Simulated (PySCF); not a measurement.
What ωB97X-D and PBE0 cost for C11H9Cl

C11H9Cl (SMILES C#Cc1c(Cl)cccc1C1CC1) has 21 atoms, and is taken here as neutral and with spin multiplicity 1. An NMR calculation at the PBE0/pcSseg-1 level (256 basis functions) needed 29 s in PySCF, on 2 threads of an AMD EPYC 9R45 (Zen 5).

Neighbour distances: C–Cl 1.73 Å, C–C 1.21 to 1.51 Å, C–H 1.07 to 1.10 Å. NMR calculations, run with PySCF 2.14.0 (with in-house routines). Settings: pcSseg-1 (256 functions); density fitting. Hardware for each run: 2 threads of an AMD EPYC 9R45 (Zen 5).

Method   Mean C shielding (ppm)  Mean H shielding (ppm)  HOMO–LUMO gap (eV)  Wall time  Notes
PBE0     89.5                    27.87                   5.61                29 s       also field gradients and fields on a grid
ωB97X-D  89.2                    27.99                   8.98                28 s

No cost ratio is given, since the runs differ in settings.

Each time is the wall time of a single run on a host shared with other jobs, which makes it rough. The results hold for the settings shown, and need not be converged.
